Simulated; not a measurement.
# C12H10O4S2: results and run times by method

C12H10O4S2 has 28 atoms, and is taken here with a charge of −1 and with spin multiplicity 2. A run at the B3LYP-D4/def2-TZVP level (630 basis functions) took 9.5 s, on one NVIDIA H100 GPU and 2 threads of an AMD EPYC 7R13 (Zen 3), building on an earlier run. Every run below took under a minute.

Neighbour distances: C–S 1.73 to 1.76 Å, C–O 1.36 to 1.43 Å, C–C 1.38 to 1.52 Å, C–H 1.09 to 1.12 Å. Single points, run with an electronic-structure code. Settings: def2-TZVP (630 functions); unrestricted; no search from other starts; density fitting. Each run used one NVIDIA H100 GPU and 2 threads of an AMD EPYC 7R13 (Zen 3).

| Method | Energy (hartree) | Wall time | Notes |
| --- | --- | --- | --- |
| PBE-D4 | −1559.63898 | 7.5 s | started from an earlier run |
| B3LYP-D4 | −1560.90416 | 9.5 s | started from an earlier run |
| PBE0-D4 | −1559.71770 | 12 s |  |

No ratio to PBE-D4 is drawn for B3LYP-D4 or PBE0-D4, because of different settings or a start from an earlier run. The highest filled level lies above zero in at least one run, where the extra charge is then held only by the finite basis.

The B3LYP-D4 run was launched with `dft run in.yaml --threads 2 --pin off --events-out ev --progress --plain --max-ram 32768MiB --backend cuda --devices 0, --max-vram 18GiB`.

Each time is the wall time of a single run on a host shared with other jobs, which makes it rough. Other jobs may have used the GPU too. The program was a development build of December 2026, and later builds may differ in speed. Results belong to these settings; their convergence is not shown here.
